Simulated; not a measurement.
# What PBE and CCSD(T) cost for Zr3Si3

Zr3Si3 has 6 atoms, and is taken here as neutral and with spin multiplicity 5, which need not be its ground state. A run at the CCSD(T)/def2-SVP level (147 basis functions) needed 4.7 min, on 4 threads of an Arm Neoverse V1, building on an earlier run. Every run below took under five minutes.

Neighbour distances: Zr–Zr 2.80 to 3.62 Å, Zr–Si 2.52 to 2.65 Å, Si–Si 2.69 to 2.72 Å. Single points, computed with an electronic-structure code. Settings: unrestricted; no search from other starts; core potential; started from an earlier run. Each one ran with 4 threads of an Arm Neoverse V1.

| Method | Basis | Energy (hartree) | Correlation energy (hartree) | Wall time | Notes |
| --- | --- | --- | --- | --- | --- |
| PBE-D4 | def2-TZVP (231 functions) | −1009.23912 | – | 13 s |  |
| r²SCAN-D4 | def2-TZVP (231 functions) | −1009.58158 | – | 33 s |  |
| HF | def2-TZVP (231 functions) | −1006.20098 | – | 40 s |  |
| PBE0-D4 | def2-TZVP (231 functions) | −1009.19928 | – | 22 s |  |
| ωB97M-V | def2-TZVP (231 functions) | −1009.20893 | – | 1.7 min |  |
| MP2 | def2-TZVP (231 functions) | −1007.50661 | −1.30560 | 31 s | 15 frozen orbitals |
| CCSD(T) | def2-SVP (147 functions) | −1007.01224 | −1.15545 | 4.7 min | 15 frozen orbitals |

No ratio to PBE-D4/def2-TZVP is drawn for the higher levels, because of different settings or a start from an earlier run. ⟨S²⟩ of the unrestricted determinant reaches 6.90, against 6.00 for a pure spin state. The T1 diagnostic reaches 0.069, so coupled cluster is less dependable here than usual.

The CCSD(T)/def2-SVP run was launched with `dft run in.yaml --threads 4 --pin off --events-out ev --progress --plain --max-ram 4787MiB`.

Each time is the wall time of a single run on a shared host, where other jobs can slow it. The program was a development build of December 2026, and later builds may differ in speed. The results hold for the settings shown, and need not be converged.
